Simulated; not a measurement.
Timings for C12H16Si: PBE, B3LYP and more

C12H16Si (SMILES C[Si]1(c2ccc3c(c2)CC3)CCC1) has 29 atoms, and is taken here as neutral and with spin multiplicity 1. A geometry optimisation at the B3LYP/def2-TZVP level (505 basis functions) took 5.7 min, on 8 threads of an AMD EPYC 9R45 (Zen 5).

Neighbour distances at the start: Si–C 1.82 to 1.88 Å, C–C 1.37 to 1.56 Å, C–H 1.08 to 1.10 Å. Geometry optimisations, computed with an electronic-structure code.

Method  Basis                      Energy (hartree)  Dipole (D)  Wall time  Hardware
PBE     def2-TZVP (505 functions)  −755.76943        1.10        17 min     8 threads, Arm Neoverse N1
r²SCAN  def2-TZVP (505 functions)  −756.24285        1.16        28 min     8 threads, Arm Neoverse N1
HF      def2-SVP (266 functions)   −752.20147        1.14        6.1 min    8 threads, Arm Neoverse N1
B3LYP   def2-TZVP (505 functions)  −756.57518        1.07        5.7 min    8 threads, AMD EPYC 9R45 (Zen 5)
PBE0    def2-TZVP (505 functions)  −755.86385        1.12        36 min     8 threads, Arm Neoverse N1

No ratio to PBE/def2-TZVP is drawn for r²SCAN/def2-TZVP, B3LYP/def2-TZVP or PBE0/def2-TZVP, because of different hardware or possibly different numbers of steps.

The B3LYP/def2-TZVP run was launched with:
    dft run input.yaml --threads 8 --pin off --max-ram 10240MiB --backend cpu --events-out ev --progress --plain --runs-dir out

Each time is the wall time of a single run on a host shared with other jobs, which makes it rough. The times of the program are those of a development build of December 2026. Unless noted, its times include a search for a lower state from other starts. Results belong to these settings; their convergence is not shown here.
